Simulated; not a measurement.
Timings for C3H5O: PBE, CCSD(T) and more

C3H5O has 9 atoms, and is taken here with a charge of +1 and with spin multiplicity 1. A run at the CCSD(T)/def2-TZVPP level (194 basis functions) finished in 71 s, on 2 threads of an Intel Xeon Platinum 8259CL (Cascade Lake). Every run below took under five minutes.

Neighbour distances: C–O 1.50 Å, C–C 1.29 to 1.30 Å, O–H 0.98 Å, C–H 1.08 to 1.09 Å. Single points, run with an electronic-structure code. Settings: def2-TZVPP (194 functions). Each run used 2 threads of an Intel Xeon Platinum 8259CL (Cascade Lake).

Method     Energy (hartree)  Correlation energy (hartree)  HOMO–LUMO gap (eV)  Wall time  Notes
PBE-D4     −192.01513        –                             –                   3.1 s
r²SCAN-D4  −192.13576        –                             –                   4.6 s
B3LYP-D4   −192.25856        –                             –                   4.3 s
PBE0-D4    −192.02210        –                             6.96                3.9 s
ωB97M-V    −192.16556        –                             –                   11 s
CCSD(T)    −191.85539        −0.76050                      –                   71 s       4 frozen orbitals

On like hardware and at like settings, r²SCAN-D4 took about 1.5 times as long as PBE-D4, ωB97M-V about 3.4 times and CCSD(T) about 23 times.

The CCSD(T) run was launched with:
    dft run in.yaml --threads 2 --pin off --events-out ev --progress --plain --max-ram 4352MiB

Each time is the wall time of a single run on a shared host, where other jobs can slow it. The program was a development build of December 2026, and later builds may differ in speed. Unless noted, its times include a search for a lower state from other starts. Results belong to these settings; their convergence is not shown here.
